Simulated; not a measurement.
The cost of calculations on CH4FInOS

CH4FInOS has 9 atoms, and is taken here with a charge of +1 and with spin multiplicity 2. A run at the revPBE0/x2c-TZVPPall level (251 basis functions) finished in 15 s, on 4 threads of an Intel Xeon at 2.8 GHz. Every run below took under a minute.

Neighbour distances include: In–S 2.35 Å, In–F 1.95 Å, In–O 1.96 Å, C–O 1.41 Å. Single points, computed with an electronic-structure code. Settings: x2c-TZVPPall (251 functions); unrestricted. Each one ran with 4 threads of an Intel Xeon at 2.8 GHz.

Method   Energy (hartree)  Wall time  Notes
revPBE   −6495.59545       10 s       also forces
revPBE0  −6495.56390       15 s

No ratio is drawn from the two times, since the runs differ in settings.

The revPBE0 run was launched with:
    dft run in.yaml --threads 4 --pin off --events-out ev --progress --plain --max-ram 10444MiB

Each time is the wall time of a single run on a shared host, where other jobs can slow it. The times of the program are those of a development build of December 2026. Unless noted, its times include a search for a lower state from other starts. Results belong to these settings; their convergence is not shown here.
